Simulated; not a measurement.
# Timings for Li8Nb8HO24: PBE, HSE06 and more

The system is a supercell of composition Li8Nb8HO24. A run at the HSE06 level (41 atoms, 1×1×1 shifted k mesh) needed 95 s, on 8 threads of an Arm Neoverse V2, building on an earlier run. Every run below took under five minutes.

Cell: 41 atoms, edges of 5.550, 11.101 and 11.101 Å, angles of 55.7°, 10.63 Å³ per atom. Single points with forces, computed with an electronic-structure code. Settings: a 1×1×1 shifted k mesh; spin-polarised; total moment held. Each run used 8 threads of an Arm Neoverse V2.

| Method | Basis | Gap (eV) | Largest force (eV/Å) | Net moment (μB) | Wall time | Notes |
| --- | --- | --- | --- | --- | --- | --- |
| PBE | PAW (an earlier set), 550 eV | 0.25 | 0.037 | 1.00 | 8.8 s |  |
| r²SCAN | PAW (an earlier set), 500 eV | 0.39 | 0.452 | 1.00 | 22 s |  |
| HSE06 | PAW (an earlier set), 420 eV | 0.81 | 0.568 | 1.00 | 95 s | started from an earlier run; also populations, field gradients and analysis of states |

No ratio to PBE is drawn for r²SCAN or HSE06, since the runs differ in settings. At one k point in this cell, the results of HSE06 may be off.

The HSE06 run was launched with `dft run input.yaml --threads 8 --pin off --max-ram 19783MiB --backend cpu --events-out ev --progress --plain --runs-dir out`.

Times are wall-clock times, each measured once on a host shared with other jobs, which makes it rough. The times of the program are those of a development build of December 2026. With spin, its times can include a search for a lower state. Gaps lie between the cell's highest filled and lowest empty level on the k mesh. The 1×1×1 mesh is coarse, and a denser one would cost more. The results hold for the settings shown, and need not be converged.
